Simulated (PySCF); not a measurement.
What OLYP and PBE0 cost for C6H7NSe

C6H7NSe (SMILES N#CC1CC=C[Se]C1) has 15 atoms, and is taken here as neutral and with spin multiplicity 1. An NMR calculation at the PBE0/pcSseg-1 level (195 basis functions) needed 18 s in PySCF, on 1 thread of an AMD EPYC 9R45 (Zen 5). Every run below took under five minutes.

Neighbour distances: C–Se 1.89 to 1.97 Å, C–N 1.14 Å, C–C 1.33 to 1.54 Å, C–H 1.08 to 1.10 Å. NMR calculations, run with PySCF 2.14.0 (with in-house routines). Settings: density fitting.

Method  Basis                     Mean C shielding (ppm)  Mean H shielding (ppm)  HOMO–LUMO gap (eV)  Wall time  Hardware                                             Notes
OLYP    pcseg-1 (160 functions)   114.2                   28.12                   4.01                71 s       1 thread, Intel Xeon Platinum 8259CL (Cascade Lake)
OPBE    pcSseg-1 (195 functions)  110.9                   27.61                   4.07                48 s       1 thread, Intel Xeon Platinum 8259CL (Cascade Lake)  continuum solvent, dimethylsulfoxide
PBE0    pcSseg-1 (195 functions)  107.1                   27.93                   5.92                18 s       1 thread, AMD EPYC 9R45 (Zen 5)                      also field gradients

No ratio to OLYP/pcseg-1 is drawn for PBE0/pcSseg-1, since the runs differ in hardware and settings.

Times are wall-clock times, each measured once on a shared host, where other jobs can slow it. Results belong to these settings; their convergence is not shown here.
